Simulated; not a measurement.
# What PBE and r²SCAN cost for TlInAs2

The system is a crystal of composition TlInAs2. A relaxation of cell and atoms at the r²SCAN level (4 atoms, 6×6×4 k mesh) took 53 s, on 2 threads of an Arm Neoverse V2.

Starting cell: 4 atoms, space group P-4m2, edges of 4.280, 4.280 and 6.103 Å, angles of 90°, 27.94 Å³ per atom. Relaxation of cell and atoms, run with an electronic-structure code. Settings: plane waves to 500 eV with PAW; a 6×6×4 k mesh; no spin polarisation. r²SCAN took 53 s on 2 threads of an Arm Neoverse V2. Result: relaxed volume 29.47 Å³/atom, no gap.

Starting cell: 4 atoms, space group P-4m2, edges of 4.431, 4.431 and 6.249 Å, angles of 90°, 30.67 Å³ per atom. Relaxation of cell and atoms, computed with an electronic-structure code. Settings: plane waves to 420 eV with PAW; a 10×10×8 k mesh; no spin polarisation. PBE took 2.5 min on 1 thread of an Intel Xeon Platinum 8175M (Skylake). Result: relaxed volume 30.85 Å³/atom, no gap.

The r²SCAN run was launched with `dft run input.yaml --threads 2 --pin off --max-ram 5120MiB --backend cpu --events-out ev --progress --plain --runs-dir out`.

Each time is the wall time of a single run on a shared host, where other jobs can slow it. The program was a development build of December 2026, and later builds may differ in speed. The results hold for the settings shown, and need not be converged.
